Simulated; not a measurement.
# Si2H8O3Cl2 at 12 levels of theory: results, times and hardware

Si2H8O3Cl2 has 15 atoms, and is taken here as neutral and with spin multiplicity 1. A run at the CCSD(T)/def2-TZVPP level (373 basis functions) took 16 s, on one NVIDIA H100 GPU and 4 threads of an AMD EPYC 7R13 (Zen 3). Every run below took under a minute.

Neighbour distances: Si–Cl 2.04 to 2.06 Å, Si–O 1.61 to 1.62 Å, Si–H 1.48 to 1.49 Å, O–H 0.96 to 0.98 Å. No bond of normal length joins SiH2O2Cl2, SiH4 and H2O, which come within 1.75 Å. The geometry need not be a minimum. Single points, run with an electronic-structure code.

| Method | Basis | Energy (hartree) | Correlation energy (hartree) | HOMO–LUMO gap (eV) | Wall time | Hardware | Notes |
| --- | --- | --- | --- | --- | --- | --- | --- |
| BLYP-D4 | def2-TZVPP (373 functions) | −1730.20310 | – | – | 7.0 s | 1 × NVIDIA H100 + 4 threads, AMD EPYC 7R13 (Zen 3) |  |
| PBE-D4 | def2-TZVPP (373 functions) | −1729.32198 | – | – | 5.5 s | 1 × NVIDIA H100 + 4 threads, AMD EPYC 7R13 (Zen 3) |  |
| B97M-V | def2-TZVPP (373 functions) | −1729.78459 | – | – | 7.5 s | 1 × NVIDIA H100 + 4 threads, AMD EPYC 7R13 (Zen 3) |  |
| r²SCAN-D4 | def2-TZVPP (373 functions) | −1730.01972 | – | – | 5.5 s | 1 × NVIDIA H100 + 4 threads, AMD EPYC 7R13 (Zen 3) |  |
| HF | STO-3G (59 functions) | −1706.64858 | – | – | 0.30 s | 4 threads, AMD EPYC 7R13 (Zen 3) |  |
| B3LYP-D4 | def2-TZVPP (373 functions) | −1730.33912 | – | – | 6.0 s | 1 × NVIDIA H100 + 4 threads, AMD EPYC 7R13 (Zen 3) |  |
| PBE0-D4 | def2-TZVPP (373 functions) | −1729.45731 | – | 9.04 | 6.0 s | 1 × NVIDIA H100 + 4 threads, AMD EPYC 7R13 (Zen 3) |  |
| ωB97M-V | def2-TZVPP (373 functions) | −1730.07538 | – | – | 12 s | 1 × NVIDIA H100 + 4 threads, AMD EPYC 7R13 (Zen 3) |  |
| B2PLYP | def2-TZVPP (373 functions) | −1729.59244 | – | – | 9.0 s | 1 × NVIDIA H100 + 4 threads, AMD EPYC 7R13 (Zen 3) | 23 frozen orbitals |
| MP2 | def2-QZVPP (691 functions) | −1728.04785 | −1.50499 | – | 9.5 s | 1 × NVIDIA H100 + 4 threads, AMD EPYC 7R13 (Zen 3) | 23 frozen orbitals |
| RPA@PBE | def2-TZVPP (373 functions) | −1728.64020 | −2.24537 | – | 8.5 s | 1 × NVIDIA H100 + 4 threads, AMD EPYC 7R13 (Zen 3) | 23 frozen orbitals |
| CCSD(T) | def2-TZVPP (373 functions) | −1727.99301 | −1.50534 | – | 16 s | 1 × NVIDIA H100 + 4 threads, AMD EPYC 7R13 (Zen 3) | 23 frozen orbitals |

No ratio to PBE-D4/def2-TZVPP is drawn for the higher levels, because of different settings or a GPU on a shared host.

The CCSD(T)/def2-TZVPP run was launched with `dft run in.yaml --threads 4 --pin off --events-out ev --progress --plain --max-ram 66560MiB --backend cuda --devices 0, --max-vram 37GiB`.

Times are wall-clock times, each measured once on a host shared with other jobs, which makes it rough. Other jobs may have used the GPU too. The program was a development build of December 2026, and later builds may differ in speed. Unless noted, its times include a search for a lower state from other starts. Results belong to these settings; their convergence is not shown here.
